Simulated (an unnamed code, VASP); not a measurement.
# GeF2: results and run times by method

The system is a crystal of composition GeF2. A relaxation of cell and atoms at the r²SCAN+rVV10 level (6 atoms, 6×6×6 k mesh) needed 2.2 min in the unnamed code, on 2 threads of an Arm Neoverse N1.

Starting cell: 6 atoms, space group I4/mcm, edges of 4.711 Å, angles of 112.3°, 112.2° and 104°, 13.32 Å³ per atom. Relaxation of cell and atoms, computed with the unnamed code. Settings: plane waves to 500 eV with PAW; a 6×6×6 k mesh; no spin polarisation. r²SCAN+rVV10 took 2.2 min on 2 threads of an Arm Neoverse N1. Result: relaxed volume 13.17 Å³/atom, gap 0.93 eV.

The cell is the same as at the start above. Single point with forces and stress, computed with VASP 6.6.1. Settings: plane waves to 600 eV with PAW (F, Ge_d); a 6×6×6 k mesh; no spin polarisation. PBEsol result: gap 0.35 eV, pressure −0.2 GPa.

The r²SCAN+rVV10 run was launched with `dft run input.yaml --threads 2 --pin off --max-ram 2211MiB --backend cpu --events-out ev --progress --plain --runs-dir out`.

Times are wall-clock times, each measured once on a host shared with other jobs, which makes it rough. The unnamed code was a development build of December 2026, and later builds may differ in speed. Gaps are read on the k mesh, which can miss the band edges. The results hold for the settings shown, and need not be converged.
